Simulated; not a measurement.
CH2F2OS at 2 levels of theory: results, times and hardware

CH2F2OS (SMILES F.[O-][S+]=CF) has 7 atoms, and is taken here as neutral and with spin multiplicity 1. A run at the r²SCAN-D4/def2-SVP level (84 basis functions) needed 2.4 s, on 1 thread of an AMD EPYC (Zen 3).

Neighbour distances include: S–O 1.47 Å, C–S 1.64 Å, C–F 1.33 Å, F–H 0.96 Å. No bond of normal length joins CHFOS and HF, which come within 1.59 Å. Single points, run with an electronic-structure code. Hardware for each run: 1 thread of an AMD EPYC (Zen 3).

Method     Basis                    Energy (hartree)  Wall time  Notes
r²SCAN-D4  def2-SVP (84 functions)  −711.78323        2.4 s      no search from other starts
HF         STO-3G (31 functions)    −701.41359        0.42 s

No cost ratio is given, since the runs differ in settings.

The r²SCAN-D4/def2-SVP run was launched with:
    dft run input.yaml --threads 1 --pin off --max-ram 2610MiB --events-out events.jsonl --progress --plain --runs-dir runs

Each time is the wall time of a single run on a host shared with other jobs, which makes it rough. The program was a development build of December 2026, and later builds may differ in speed. Unless noted, its times include a search for a lower state from other starts. Results belong to these settings; their convergence is not shown here.
